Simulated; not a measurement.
# The cost of calculations on Hf7ZnO15

The system is a supercell of composition Hf7ZnO15 with a charge of +1 per cell. A run at the HSE06 level (23 atoms, 1×1×1 shifted k mesh) finished in 69 s, on 8 threads of an Intel Xeon 6975P-C (Granite Rapids), building on an earlier run. Every run below took under five minutes.

Cell: 23 atoms, edges of 7.192, 7.352 and 7.330 Å, angles of 58.7°, 60.8° and 60.5°, 11.91 Å³ per atom. Single points with forces, run with an electronic-structure code. Settings: a 1×1×1 shifted k mesh; spin-polarised; total moment held. Hardware for each run: 8 threads of an Intel Xeon 6975P-C (Granite Rapids).
- PBE (plane waves to 550 eV with PAW (an earlier set)): 6.5 s; gap 0.20 eV, largest force 0.016 eV/Å, net moment 1.00 μB
- r²SCAN (plane waves to 500 eV with PAW (an earlier set)): 11 s; gap 0.27 eV, largest force 0.212 eV/Å, net moment 1.00 μB
- HSE06 (plane waves to 420 eV with PAW (an earlier set); started from an earlier run; also populations, field gradients and analysis of states): 69 s; gap 0.99 eV, largest force 1.099 eV/Å, net moment 1.00 μB

No ratio to PBE is drawn for r²SCAN or HSE06, since the runs differ in settings. At one k point in this cell, the results of HSE06 may be off.

The HSE06 run was launched with `dft run input.yaml --threads 8 --pin off --max-ram 18841MiB --backend cpu --events-out ev --progress --plain --runs-dir out`.

Each time is the wall time of a single run on a host shared with other jobs, which makes it rough. The times of the program are those of a development build of December 2026. With spin, its times can include a search for a lower state. Gaps lie between the cell's highest filled and lowest empty level on the k mesh. The 1×1×1 mesh is coarse, and a denser one would cost more. Results belong to these settings; their convergence is not shown here.
